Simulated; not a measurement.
# How long does CCSD(T) take for C3H4F4?

C3H4F4 (SMILES CC(F)C(F)(F)F) has 11 atoms, and is taken here as neutral and with spin multiplicity 1. A run at the CCSD(T)/def2-TZVPP level (273 basis functions) finished in 9.3 min, on 4 threads of an Arm Neoverse V1.

Neighbour distances: C–F 1.33 to 1.38 Å, C–C 1.50 to 1.52 Å, C–H 1.09 Å. Single points, run with an electronic-structure code. Hardware for each run: 4 threads of an Arm Neoverse V1.

| Method | Basis | Energy (hartree) | Correlation energy (hartree) | HOMO–LUMO gap (eV) | Dipole (D) | Wall time | Notes |
| --- | --- | --- | --- | --- | --- | --- | --- |
| LDA | def2-TZVPP (273 functions) | −512.73763 | – | 8.66 | – | 1.4 s |  |
| BLYP-D4 | def2-TZVPP (273 functions) | −516.26457 | – | 8.67 | – | 2.3 s |  |
| B97M-V | def2-TZVPP (273 functions) | −516.19697 | – | 9.52 | – | 11 s |  |
| r²SCAN-D4 | def2-TZVPP (273 functions) | −516.11052 | – | 9.74 | 2.31 | 6.0 s | also forces |
| HF | aug-cc-pVDZ (197 functions) | −513.76770 | – | – | 2.68 | 10 s | also forces |
| HSE06-D4 | def2-TZVPP (273 functions) | −515.80370 | – | 10.55 | – | 4.0 s |  |
| PBE0-D4 | def2-TZVPP (273 functions) | −515.82655 | – | 11.33 | – | 3.5 s |  |
| ωB97X-V | def2-TZVPP (273 functions) | −516.17533 | – | 15.73 | – | 9.0 s |  |
| B2PLYP | def2-TZVPP (273 functions) | −516.02101 | – | – | – | 7.5 s | 7 frozen orbitals |
| MP2 | def2-QZVPP (519 functions) | −515.56709 | −1.61778 | – | – | 33 s | 7 frozen orbitals |
| RPA@PBE | def2-TZVPP (273 functions) | −516.12064 | −2.27897 | – | – | 7.5 s | 7 frozen orbitals |
| CCSD(T) | def2-TZVPP (273 functions) | −515.48947 | −1.56240 | – | – | 9.3 min | 7 frozen orbitals |

On like hardware and at like settings, B2PLYP/def2-TZVPP took about 5.4 times as long as LDA/def2-TZVPP, RPA@PBE/def2-TZVPP about 5.4 times and CCSD(T)/def2-TZVPP about 400 times. No ratio to LDA/def2-TZVPP is drawn for r²SCAN-D4/def2-TZVPP or MP2/def2-QZVPP, since the runs differ in settings.

The CCSD(T)/def2-TZVPP run was launched with `dft run in.yaml --threads 4 --pin off --events-out ev --progress --plain --max-ram 11315MiB`.

Times are wall-clock times, each measured once on a shared host, where other jobs can slow it. The times of the program are those of a development build of December 2026. Unless noted, its times include a search for a lower state from other starts. The results hold for the settings shown, and need not be converged.
